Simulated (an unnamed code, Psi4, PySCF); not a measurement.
C4H4S at 24 levels of theory: results, times and hardware

C4H4S has 9 atoms, and is taken here as neutral and with spin multiplicity 1. A run at the CCSD(T)/cc-pV(Q+d)Z level (404 basis functions) took 18 s in the unnamed code, on one NVIDIA H100 GPU and 2 threads of an AMD EPYC 7R13 (Zen 3). Every run below took under a minute.

Neighbour distances: C–S 1.72 Å, C–C 1.37 to 1.42 Å, C–H 1.08 Å. Single points, computed with the unnamed code.

Method          Basis                        Energy (hartree)  Correlation energy (hartree)  HOMO–LUMO gap (eV)  Wall time  Hardware                                            Notes
BLYP            cc-pV(Q+d)Z (404 functions)  −553.02863        –                             –                   3.0 s      1 × NVIDIA H100 + 2 threads, AMD EPYC 7R13 (Zen 3)
PBE             cc-pV(Q+d)Z (404 functions)  −552.72667        –                             4.50                2.4 s      1 × NVIDIA H100 + 2 threads, AMD EPYC 7R13 (Zen 3)
r²SCAN          cc-pV(Q+d)Z (404 functions)  −552.98035        –                             –                   2.3 s      1 × NVIDIA H100 + 2 threads, AMD EPYC 7R13 (Zen 3)
HF              cc-pV(T+d)Z (215 functions)  −551.38182        –                             –                   33 s       1 thread, AMD EPYC 7R13 (Zen 3)                     unrestricted
B3LYP           cc-pV(Q+d)Z (404 functions)  −553.11632        –                             –                   3.1 s      1 × NVIDIA H100 + 2 threads, AMD EPYC 7R13 (Zen 3)
PBE0            cc-pV(Q+d)Z (404 functions)  −552.77124        –                             6.39                2.8 s      1 × NVIDIA H100 + 2 threads, AMD EPYC 7R13 (Zen 3)
ωB97M-V         cc-pV(Q+d)Z (404 functions)  −553.01042        –                             10.56               6.0 s      1 × NVIDIA H100 + 2 threads, AMD EPYC 7R13 (Zen 3)
B2PLYP          cc-pV(Q+d)Z (404 functions)  −552.84857        –                             –                   4.0 s      1 × NVIDIA H100 + 2 threads, AMD EPYC 7R13 (Zen 3)  9 frozen orbitals
RPA@PBE         cc-pV(Q+d)Z (404 functions)  −552.74826        −1.40151                      –                   6.5 s      1 × NVIDIA H100 + 2 threads, AMD EPYC 7R13 (Zen 3)  9 frozen orbitals
SC-NEVPT2(8,8)  6-31G (57 functions)         −551.59313        –                             –                   6.0 s      1 thread, AMD EPYC 7R13 (Zen 3)                     frozen core
CCSD(T)         cc-pV(Q+d)Z (404 functions)  −552.32833        −0.93365                      –                   18 s       1 × NVIDIA H100 + 2 threads, AMD EPYC 7R13 (Zen 3)  9 frozen orbitals
BCCD(T)         cc-pV(Q+d)Z (404 functions)  −552.32868        −0.93400                      –                   12 s       1 × NVIDIA H100 + 2 threads, AMD EPYC 7R13 (Zen 3)  9 frozen orbitals
CCSDT(Q)        cc-pV(D+d)Z (99 functions)   −552.05838        −0.73203                      –                   53 s       1 × NVIDIA H100 + 2 threads, AMD EPYC 7R13 (Zen 3)  9 frozen orbitals
CCSDTQ          STO-3G (33 functions)        −545.42013        −0.33243                      –                   27 s       1 × NVIDIA H100 + 2 threads, AMD EPYC 7R13 (Zen 3)  9 frozen orbitals

No ratio to PBE/cc-pV(Q+d)Z is drawn for the higher levels, because of different hardware or settings or a GPU on a shared host. ⟨S²⟩ of the unrestricted determinant reaches 0.18, against 0.00 for a pure spin state.

Another geometry was used too. Neighbour distances: C–S 1.70 Å, C–C 1.36 to 1.42 Å, C–H 1.08 Å. Single points, run with Psi4 1.11. Settings: def2-SVP (94 functions).

Method      Energy (hartree)  Correlation energy (hartree)  HOMO–LUMO gap (eV)  Dipole (D)  Notes
PBE         −552.39833        –                             4.71                0.35        also forces
r²SCAN      −552.65067        –                             5.04                0.47
HF          −551.06708        –                             12.40               0.64
B3LYP       −552.78475        –                             6.23                0.35        also forces
DSD-PBEP86  −552.10029        –                             –                   –           9 frozen orbitals; density fitting for correlation
MP2         −551.72438        −0.65730                      –                   –           9 frozen orbitals
MP3         −551.75280        −0.68572                      –                   –           9 frozen orbitals
CCSD        −551.75791        −0.69083                      –                   –           9 frozen orbitals

MP2 gives 95 % of the correlation energy of CCSD.

Another geometry was used too. Neighbour distances: C–S 1.72 Å, C–C 1.37 to 1.42 Å, C–H 1.09 Å. Single points, run with PySCF 2.14.0 (with in-house routines). Settings: def2-TZVP (185 functions); density fitting. Each run used 1 thread of an Arm Neoverse V2.

Method         Energy (hartree)  HOMO–LUMO gap (eV)  Dipole (D)
BLYP-D3(BJ)    −553.02877        4.50                0.40
r²SCAN-D3(BJ)  −552.96396        4.87                0.51
HF             −551.37695        11.99               0.70
HSE06          −552.78391        5.67                0.50

At the same numerical settings on the same kind of machine, HSE06 took about as long as BLYP-D3(BJ). No ratio to BLYP-D3(BJ) is drawn for r²SCAN-D3(BJ), since the runs differ in settings.

Neighbour distances at the start: C–S 1.73 Å, C–C 1.38 to 1.43 Å, C–H 1.10 Å. Geometry optimisations, run with the unnamed code. Each one ran with 4 threads of an Intel Xeon at 2.5 GHz (Skylake/Cascade Lake).

Method     Basis                       Energy (hartree)  Dipole (D)  Wall time
PBE-D4     def2-SVP (94 functions)     −552.40933        0.37        13 s
r²SCAN-D4  def2-TZVPP (222 functions)  −552.96576        0.50        49 s
B3LYP-D4   def2-TZVPP (222 functions)  −553.11416        0.47        46 s

No ratio to PBE-D4/def2-SVP is drawn for r²SCAN-D4/def2-TZVPP or B3LYP-D4/def2-TZVPP, since the runs differ in settings.

The CCSD(T)/cc-pV(Q+d)Z run was launched with:
    dft run in.yaml --threads 2 --pin off --events-out ev --progress --plain --max-ram 47616MiB --backend cuda --devices 0, --max-vram 37GiB

Each time is the wall time of a single run on a shared host, where other jobs can slow it. Other jobs may have used the GPU too. The times of the unnamed code are those of a development build of December 2026. Unless noted, its times include a search for a lower state from other starts. The results hold for the settings shown, and need not be converged.
